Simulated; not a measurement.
# AlB2H5O at 2 levels of theory: results, times and hardware

AlB2H5O (SMILES [BH2][AlH][BH]O) has 9 atoms, and is taken here as neutral and with spin multiplicity 3, which need not be its ground state. A run at the r²SCAN0-D3(BJ)-ATM/cc-pVDZ level (85 basis functions) needed 5.5 s, on 2 threads of an Intel Xeon Platinum 8488C (Sapphire Rapids).

Neighbour distances include: Al–B 2.11 to 2.15 Å, B–O 1.36 Å, Al–H 1.60 Å, O–H 0.96 Å. Single point with forces, run with an electronic-structure code. Settings: cc-pVDZ (85 functions); unrestricted; no search from other starts. r²SCAN0-D3(BJ)-ATM took 5.5 s on 2 threads of an Intel Xeon Platinum 8488C (Sapphire Rapids). Result: energy −370.11717 hartree, dipole 4.41 D.

Another geometry was used too. Neighbour distances include: Al–B 2.11 to 2.27 Å, B–O 1.40 Å, Al–H 1.64 Å, O–H 0.92 Å. The geometry need not be a minimum. Single point with forces, run with an electronic-structure code. Settings: def2-mTZVP (99 functions); unrestricted. LDA took 2.8 s on 2 threads of an Intel Xeon Platinum 8488C (Sapphire Rapids). Result: energy −368.02445 hartree, dipole 3.51 D.

The r²SCAN0-D3(BJ)-ATM/cc-pVDZ run was launched with `dft run in.yaml --threads 2 --pin off --events-out ev --progress --plain --max-ram 4352MiB`.

Times are wall-clock times, each measured once on a host shared with other jobs, which makes it rough. The program was a development build of December 2026, and later builds may differ in speed. Unless noted, its times include a search for a lower state from other starts. The results hold for the settings shown, and need not be converged.
